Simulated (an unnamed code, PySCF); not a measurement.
# C4H8O3: results and run times by method

C4H8O3 (SMILES CCOCC(=O)O) has 15 atoms, and is taken here as neutral and with spin multiplicity 1. A run at the CCSD(T)/def2-SVP level (138 basis functions) finished in 28 s in the unnamed code, on 4 threads of an Arm Neoverse V2.

Neighbour distances: C–O 1.21 to 1.42 Å, C–C 1.51 to 1.52 Å, O–H 0.97 Å, C–H 1.10 to 1.11 Å. Single points, run with the unnamed code. Each run used 4 threads of an Arm Neoverse V2.
- MP2 (def2-TZVPP, 329 functions; 7 frozen orbitals): 7.2 s; energy −382.25507 hartree, correlation energy −1.37453 hartree
- CCSD(T) (def2-SVP, 138 functions; 7 frozen orbitals): 28 s; energy −381.61960 hartree, correlation energy −1.18689 hartree

No ratio is drawn from the two times, since the runs differ in settings.

Another geometry was used too. Neighbour distances: C–O 1.20 to 1.42 Å, C–C 1.52 Å, O–H 0.97 Å, C–H 1.09 to 1.10 Å. TDDFT calculation with polarisability and fields on a grid, computed with PySCF 2.14.0 (with in-house routines). Settings: def2-SVPD (213 functions); density fitting; PBE0 (6 singlets and 2 triplets). Result: lowest singlet excitation 5.67 eV, HOMO–LUMO gap 7.54 eV.

Another geometry was used too. Neighbour distances: C–O 1.20 to 1.42 Å, C–C 1.52 to 1.53 Å, O–H 0.97 Å, C–H 1.09 to 1.10 Å. Single point, run with the unnamed code. Settings: def2-SVP (138 functions); no search from other starts. r²SCAN-D4 took 1.6 s on 4 threads of an Arm Neoverse V2. Result: energy −382.42086 hartree.

The CCSD(T)/def2-SVP run was launched with `dft run input.yaml --threads 4 --pin off --max-ram 7830MiB --events-out events.jsonl --progress --plain --runs-dir runs`.

Each time is the wall time of a single run on a host shared with other jobs, which makes it rough. The times of the unnamed code are those of a development build of December 2026. Unless noted, its times include a search for a lower state from other starts. The results hold for the settings shown, and need not be converged.
